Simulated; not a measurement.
# The cost of calculations on Ni2Cu3

Ni2Cu3 has 5 atoms, and is taken here with a charge of +1 and with spin multiplicity 1. A run at the MP2/def2-TZVP level (225 basis functions) took 69 s, on 4 threads of an Intel Xeon 6975P-C (Granite Rapids), building on an earlier run.

Neighbour distances: Cu–Cu 2.32 to 2.60 Å, Ni–Cu 2.30 to 2.42 Å, Ni–Ni 2.14 Å. Single points, computed with an electronic-structure code. Settings: def2-TZVP (225 functions); no search from other starts; started from an earlier run. Hardware for each run: 4 threads of an Intel Xeon 6975P-C (Granite Rapids).

| Method | Energy (hartree) | Correlation energy (hartree) | HOMO–LUMO gap (eV) | Wall time | Notes |
| --- | --- | --- | --- | --- | --- |
| LDA | −7924.50404 | – | – | 6.0 s |  |
| PBE-D4 | −7936.87703 | – | – | 9.5 s | also forces |
| B97M-V | −7936.35177 | – | – | 33 s |  |
| r²SCAN-D4 | −7937.95834 | – | – | 17 s |  |
| CAM-B3LYP-D4 | −7938.46631 | – | 4.38 | 16 s |  |
| PBE0-D4 | −7936.76983 | – | 2.11 | 13 s |  |
| MP2 | −7932.68404 | −2.65222 | – | 69 s | 37 frozen orbitals |

No ratio to PBE-D4 is drawn for the higher levels, since the runs differ in settings.

The MP2 run was launched with `dft run in.yaml --threads 4 --pin off --events-out ev --progress --plain --max-ram 4787MiB`.

Times are wall-clock times, each measured once on a host shared with other jobs, which makes it rough. The times of the program are those of a development build of December 2026. The results hold for the settings shown, and need not be converged.
